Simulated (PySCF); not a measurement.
# What M06 and ωB97X cost for CHBr3

CHBr3 (SMILES Br[CH]Br.[Br-]) has 5 atoms, and is taken here with a charge of −1 and with spin multiplicity 2. A run at the ωB97X-D3(BJ)/ma-def2-TZVP level (197 basis functions) needed 15 s in PySCF, on 1 thread of an Intel Xeon Platinum 8559C (Emerald Rapids).

Neighbour distances: C–Br 1.92 Å, C–H 1.09 Å. No bond of normal length joins CHBr2 and Br, which come within 2.70 Å. Single points, computed with PySCF 2.14.0 (with in-house routines). Settings: unrestricted; density fitting. Each run used 1 thread of an Intel Xeon Platinum 8559C (Emerald Rapids).

| Method | Basis | Energy (hartree) | Wall time | Notes |
| --- | --- | --- | --- | --- |
| M06 | ma-def2-SVP (131 functions) | −7760.01125 | 11 s | continuum solvent, acetonitrile |
| ωB97X-D3(BJ) | ma-def2-TZVP (197 functions) | −7761.06355 | 15 s | continuum solvent, N,N-dimethylformamide |

No cost ratio is given, since the runs differ in settings.

Each time is the wall time of a single run on a shared host, where other jobs can slow it. The results hold for the settings shown, and need not be converged.
